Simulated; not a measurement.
What BLYP and CCSD(T) cost for CH6FNSi

CH6FNSi (SMILES NC[SiH2]F) has 10 atoms, and is taken here as neutral and with spin multiplicity 1. A run at the CCSD(T)/def2-TZVPP level (219 basis functions) took 1.9 min, on 2 threads of an Arm Neoverse V1. Every run below took under five minutes.

Neighbour distances include: Si–F 1.61 Å, Si–C 1.87 Å, C–N 1.46 Å, Si–H 1.48 to 1.49 Å. Single points, run with an electronic-structure code. Hardware for each run: 2 threads of an Arm Neoverse V1.

Method     Basis                       Energy (hartree)  Correlation energy (hartree)  HOMO–LUMO gap (eV)  Dipole (D)  Wall time  Notes
BLYP-D4    def2-TZVPP (219 functions)  −485.90886        –                             5.11                –           2.6 s
revPBE-D4  def2-TZVPP (219 functions)  −485.84233        –                             5.19                –           2.5 s
B97M-V     def2-TZVPP (219 functions)  −485.83141        –                             5.80                –           12 s
r²SCAN-D4  def2-TZVPP (219 functions)  −485.82846        –                             5.93                2.32        6.0 s      also forces
HSE06-D4   def2-TZVPP (219 functions)  −485.60767        –                             6.70                –           4.2 s
PBE0-D4    def2-TZVPP (219 functions)  −485.62431        –                             7.48                –           3.6 s
ωB97X-V    def2-TZVPP (219 functions)  −485.84500        –                             11.95               –           11 s
PBE-QIDH   def2-TZVPP (219 functions)  −485.51331        –                             –                   –           6.5 s      8 frozen orbitals
MP2        def2-QZVPP (421 functions)  −485.18194        −0.82626                      –                   –           25 s       8 frozen orbitals
RPA@PBE    def2-TZVPP (219 functions)  −485.53872        −1.25082                      –                   –           6.5 s      8 frozen orbitals
CCSD(T)    def2-TZVPP (219 functions)  −485.16393        −0.82728                      –                   –           1.9 min    8 frozen orbitals

With matching settings and hardware, PBE-QIDH/def2-TZVPP took about 2.5 times as long as BLYP-D4/def2-TZVPP, RPA@PBE/def2-TZVPP about 2.5 times and CCSD(T)/def2-TZVPP about 44 times. No ratio to BLYP-D4/def2-TZVPP is drawn for r²SCAN-D4/def2-TZVPP or MP2/def2-QZVPP, since the runs differ in settings.

The CCSD(T)/def2-TZVPP run was launched with:
    dft run in.yaml --threads 2 --pin off --events-out ev --progress --plain --max-ram 4352MiB

Times are wall-clock times, each measured once on a host shared with other jobs, which makes it rough. The times of the program are those of a development build of December 2026. Unless noted, its times include a search for a lower state from other starts. The results hold for the settings shown, and need not be converged.
